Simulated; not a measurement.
# Rb2SnCl6: results and run times by method

The system is a crystal of composition Rb2SnCl6. A relaxation of cell and atoms at the r²SCAN+rVV10 level (9 atoms, 6×6×4 k mesh) finished in 45 s, on 4 threads of an Arm Neoverse V2. Every run below took under a minute.

Starting cell: 9 atoms, space group P-31m, edges of 7.510, 7.510 and 6.182 Å, angles of 90°, 90° and 120°, 33.55 Å³ per atom. Relaxation of cell and atoms, computed with an electronic-structure code. Settings: plane waves to 500 eV with PAW; a 6×6×4 k mesh; no spin polarisation. r²SCAN+rVV10 took 45 s on 4 threads of an Arm Neoverse V2. Result: relaxed volume 33.17 Å³/atom, gap 3.33 eV.

Starting cell: 9 atoms, space group P-31m, edges of 6.860, 6.860 and 6.438 Å, angles of 90°, 90° and 120°, 29.15 Å³ per atom. Relaxation of cell and atoms, run with an electronic-structure code. Settings: plane waves to 420 eV with PAW; a 6×6×4 k mesh; no spin polarisation. PBEsol took 29 s on 4 threads of an Arm Neoverse V2. Result: relaxed volume 33.55 Å³/atom, gap 2.73 eV.

The r²SCAN+rVV10 run was launched with `dft run input.yaml --threads 4 --pin off --max-ram 4608MiB --backend cpu --events-out ev --progress --plain --runs-dir out`.

Each time is the wall time of a single run on a host shared with other jobs, which makes it rough. The times of the program are those of a development build of December 2026. Gaps are read on the k mesh, which can miss the band edges. The results hold for the settings shown, and need not be converged.
